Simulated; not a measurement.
# TaGe3N3: results and run times by method

The system is a crystal of composition TaGe3N3. A run at the r²SCAN level (7 atoms, 8×8×8 k mesh) needed 2.7 min, on 1 thread of an Intel Xeon Platinum 8259CL (Cascade Lake). Every run below took under five minutes.

Cell: 7 atoms, space group Cm, edges of 4.785, 4.785 and 5.036 Å, angles of 106.9°, 106.9° and 103.3°, 14.15 Å³ per atom. Single points with forces and stress, run with an electronic-structure code. Settings: no spin polarisation. Hardware for each run: 1 thread of an Intel Xeon Platinum 8259CL (Cascade Lake).

| Method | Basis | k mesh | Gap (eV) | Pressure (GPa) | Largest force (eV/Å) | Wall time |
| --- | --- | --- | --- | --- | --- | --- |
| PBE | PAW, 420 eV | 6×6×6 | none | 0.0 | 0.014 | 33 s |
| r²SCAN | PAW, 500 eV | 8×8×8 | none | −4.2 | 0.426 | 2.7 min |

No ratio is drawn from the two times, since the runs differ in settings.

The r²SCAN run was launched with `dft run input.yaml --threads 1 --pin off --max-ram 2560MiB --backend cpu --events-out ev --progress --plain --runs-dir out`.

Each time is the wall time of a single run on a shared host, where other jobs can slow it. The times of the program are those of a development build of December 2026. Results belong to these settings; their convergence is not shown here.
